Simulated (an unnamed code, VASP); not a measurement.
# Timings for PO: r²SCAN

The system is a crystal of composition PO. A relaxation of cell and atoms at the r²SCAN level (2 atoms, 16×16×16 k mesh) needed 8.4 min in VASP, with 1 MPI rank on an AMD EPYC 7R13 (Zen 3).

Starting cell: 2 atoms, space group Fm-3m, edges of 3.294 Å, angles of 60°, 12.64 Å³ per atom. Relaxation of cell and atoms, run with VASP 6.6.1. Settings: plane waves to 660 eV with PAW (O, P); a 16×16×16 k mesh; no spin polarisation. r²SCAN took 8.4 min with 1 MPI rank on an AMD EPYC 7R13 (Zen 3). Result: relaxed volume 12.06 Å³/atom, no gap.

The time of r²SCAN includes a first relaxation with PBE, which took 87 s.

Starting cell: 2 atoms, space group Fm-3m, edges of 3.257 Å, angles of 60°, 12.22 Å³ per atom. Relaxation of cell and atoms, run with the unnamed code. Settings: plane waves to 420 eV with PAW; a 16×16×16 k mesh; no spin polarisation. PBEsol result: relaxed volume 11.72 Å³/atom, no gap.

Each step of the r²SCAN run was launched with `mpirun -np 1 vasp_std > vasp.out`.

Times are wall-clock times, each measured once on a host shared with other jobs, which makes it rough. The results hold for the settings shown, and need not be converged.
